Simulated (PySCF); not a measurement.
# Timings for AlHF3: PBE, B3LYP and more

AlHF3 (SMILES [F][Al]([F])[FH+]) has 5 atoms, and is taken here with a charge of +1 and with spin multiplicity 1. A run at the B3LYP-D3(BJ)/def2-TZVP level (136 basis functions) took 3.7 s in PySCF, on 1 thread of an Arm Neoverse N1. Every run below took under a minute.

Neighbour distances: Al–F 1.62 to 1.86 Å, F–H 0.95 Å. Single points, computed with PySCF 2.14.0 (with in-house routines). Settings: def2-TZVP (136 functions); density fitting. Each run used 1 thread of an Arm Neoverse N1.

| Method | Energy (hartree) | HOMO–LUMO gap (eV) | Wall time |
| --- | --- | --- | --- |
| LDA | −539.61007 | 6.70 | 6.4 s |
| PBE-D3(BJ) | −542.13684 | 6.74 | 7.2 s |
| r²SCAN-D3(BJ) | −542.41108 | 7.78 | 11 s |
| HF | −540.83995 | 18.43 | 1.2 s |
| B3LYP-D3(BJ) | −542.58198 | 9.04 | 3.7 s |
| HSE06 | −542.19851 | 8.97 | 8.2 s |
| PBE0-D3(BJ) | −542.15618 | 9.78 | 3.5 s |

At the same numerical settings on the same kind of machine, PBE0-D3(BJ) took about 0.49 times as long as PBE-D3(BJ). A ratio under one can come from fewer iterations or a quieter host. No ratio to PBE-D3(BJ) is drawn for r²SCAN-D3(BJ), since the runs differ in settings.

Each time is the wall time of a single run on a host shared with other jobs, which makes it rough. The results hold for the settings shown, and need not be converged.
